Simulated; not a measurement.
Timings for C3H8OSeSi: HF and r²SCAN

C3H8OSeSi (SMILES C1C[Se]CO[SiH2]1) has 14 atoms, and is taken here as neutral and with spin multiplicity 1. A run at the r²SCAN-D4/def2-SVP level (146 basis functions) took 3.9 s, on 2 threads of an Intel Xeon at 2.7 GHz. Every run below took under ten seconds.

Neighbour distances include: C–Se 1.97 to 1.98 Å, Si–O 1.63 Å, Si–C 1.92 Å, C–O 1.37 Å. Single points, computed with an electronic-structure code. Each run used 2 threads of an Intel Xeon at 2.7 GHz.

Method     Basis                     Energy (hartree)  Wall time  Notes
r²SCAN-D4  def2-SVP (146 functions)  −2884.75440       3.9 s      no search from other starts
HF         STO-3G (55 functions)     −2849.92192       0.67 s

No ratio is drawn from the two times, since the runs differ in settings.

The r²SCAN-D4/def2-SVP run was launched with:
    dft run input.yaml --threads 2 --pin off --max-ram 5220MiB --events-out events.jsonl --progress --plain --runs-dir runs

Times are wall-clock times, each measured once on a shared host, where other jobs can slow it. The times of the program are those of a development build of December 2026. Unless noted, its times include a search for a lower state from other starts. Results belong to these settings; their convergence is not shown here.
